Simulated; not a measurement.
# What PBEsol and HSE06 cost for NaZn32S32

The system is a supercell of composition NaZn32S32 with a charge of −1 per cell. A run at the HSE06 level (65 atoms, 1×1×1 shifted k mesh) finished in 23 s, on one NVIDIA GB200 GPU and 8 threads of an Arm Neoverse V2. Every run below took under a minute.

Cell: 65 atoms, edges of 10.713 Å, angles of 90°, 18.91 Å³ per atom. Single point with forces, populations and analysis of states, computed with an electronic-structure code. Settings: plane waves to 420 eV with PAW; a 1×1×1 shifted k mesh; no spin polarisation; symmetry off. HSE06 took 23 s on one NVIDIA GB200 GPU and 8 threads of an Arm Neoverse V2. Result: largest force 0.105 eV/Å.

At one k point in this cell, the results of HSE06 may be off.

Starting cell: 65 atoms, edges of 10.713 Å, angles of 90°, 18.91 Å³ per atom. Its atoms' positions may differ from those above. Relaxation of the atoms, run with an electronic-structure code. Further output: populations. Settings: plane waves to 420 eV with PAW; a 1×1×1 shifted k mesh; no spin polarisation; symmetry off. PBEsol took 4.8 s on one NVIDIA GB200 GPU and 8 threads of an Arm Neoverse V2. Result: gap 0.40 eV.

The HSE06 run was launched with `dft run in.yaml --threads 8 --pin off --max-ram 118750MiB --runs-dir r --events-out ev --progress --plain --backend cuda --devices 0, --max-vram 170GiB`.

Times are wall-clock times, each measured once on a host shared with other jobs, which makes it rough. Other jobs may have used the GPU too. The program was a development build of December 2026, and later builds may differ in speed. Gaps lie between the cell's highest filled and lowest empty level on the k mesh. The results hold for the settings shown, and need not be converged.
